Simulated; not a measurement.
# FeGe63 at 2 levels of theory: results, times and hardware

The system is a supercell of composition FeGe63. A run at the HSE06 level (64 atoms, 1×1×1 shifted k mesh) finished in 2.5 min, on one NVIDIA H100 GPU and 11 threads of an AMD EPYC 7R13 (Zen 3). Every run below took under five minutes.

Cell: 64 atoms, edges of 11.351 Å, angles of 90°, 22.85 Å³ per atom. Single points with forces, populations and analysis of states, computed with an electronic-structure code. Settings: a 1×1×1 shifted k mesh; spin-polarised; symmetry off. Each run used one NVIDIA H100 GPU and 11 threads of an AMD EPYC 7R13 (Zen 3).
- r²SCAN (plane waves to 500 eV with PAW): 13 s; gap 0.06 eV, largest force 1.191 eV/Å, net moment 4.00 μB
- HSE06 (plane waves to 420 eV with PAW; also fields on a grid): 2.5 min; largest force 1.189 eV/Å

No cost ratio is given, since the runs differ in settings. At one k point in this cell, the results of HSE06 may be off. The forces show that the atoms are well away from equilibrium.

The HSE06 run was launched with `dft run in.yaml --threads 11 --pin off --max-ram 112100MiB --runs-dir r --events-out ev --progress --plain --backend cuda --devices 0, --max-vram 75GiB`.

Each time is the wall time of a single run on a host shared with other jobs, which makes it rough. Other jobs may have used the GPU too. The program was a development build of December 2026, and later builds may differ in speed. With spin, its times can include a search for a lower state. Gaps lie between the cell's highest filled and lowest empty level on the k mesh. The results hold for the settings shown, and need not be converged.
